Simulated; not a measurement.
# GeN2H at 12 levels of theory: results, times and hardware

GeN2H has 4 atoms, and is taken here with a charge of +1 and with spin multiplicity 3, which need not be its ground state. A run at the CCSDT(Q)/cc-pVDZ level (60 basis functions) needed 1.8 min, on 1 thread of an Arm Neoverse V2. Every run below took under five minutes.

Neighbour distances: Ge–N 1.69 to 1.71 Å, N–H 1.02 Å. Single points, run with an electronic-structure code. Hardware for each run: 1 thread of an Arm Neoverse V2.

| Method | Basis | Energy (hartree) | Correlation energy (hartree) | Wall time | Notes |
| --- | --- | --- | --- | --- | --- |
| LDA | cc-pVDZ (60 functions) | −2182.51258 | – | 4.0 s | unrestricted |
| PBE | cc-pVDZ (60 functions) | −2186.14100 | – | 5.5 s | unrestricted |
| r²SCAN | cc-pVDZ (60 functions) | −2186.50394 | – | 11 s | unrestricted; also forces |
| HF | cc-pVDZ (60 functions) | −2184.36487 | – | 6.0 s | unrestricted |
| B3LYP | cc-pVDZ (60 functions) | −2186.60981 | – | 3.0 s | unrestricted |
| PBE0 | cc-pVDZ (60 functions) | −2186.17735 | – | 3.6 s | unrestricted; also forces |
| ωB97X-V | cc-pVDZ (60 functions) | −2186.32180 | – | 12 s | unrestricted |
| B2PLYP | cc-pVDZ (60 functions) | −2186.04964 | – | 9.5 s | 16 frozen orbitals; unrestricted |
| RPA@PBE | cc-pVDZ (60 functions) | −2184.89924 | −0.62077 | 7.5 s | 16 frozen orbitals; unrestricted |
| SC-NEVPT2(4,6) | 6-31G (49 functions) | −2184.20660 | – | 3.9 s | frozen core; restricted open-shell; no search from other starts |
| BCCD(T) | cc-pVDZ (60 functions) | −2184.74813 | −0.40890 | 25 s | 16 frozen orbitals; restricted open-shell |
| CCSDT(Q) | cc-pVDZ (60 functions) | −2184.75457 | −0.38969 | 1.8 min | 16 frozen orbitals; unrestricted |

No ratio to PBE/cc-pVDZ is drawn for the higher levels, because of different settings or searches for a lower state. ⟨S²⟩ of the unrestricted determinant reaches 2.52, against 2.00 for a pure spin state. The T1 diagnostic reaches 0.090, so coupled cluster is less dependable here than usual.

The CCSDT(Q)/cc-pVDZ run was launched with `dft run in.yaml --threads 1 --pin off --events-out ev --progress --plain --max-ram 2393MiB`.

Each time is the wall time of a single run on a host shared with other jobs, which makes it rough. The times of the program are those of a development build of December 2026. Unless noted, its times include a search for a lower state from other starts. Results belong to these settings; their convergence is not shown here.
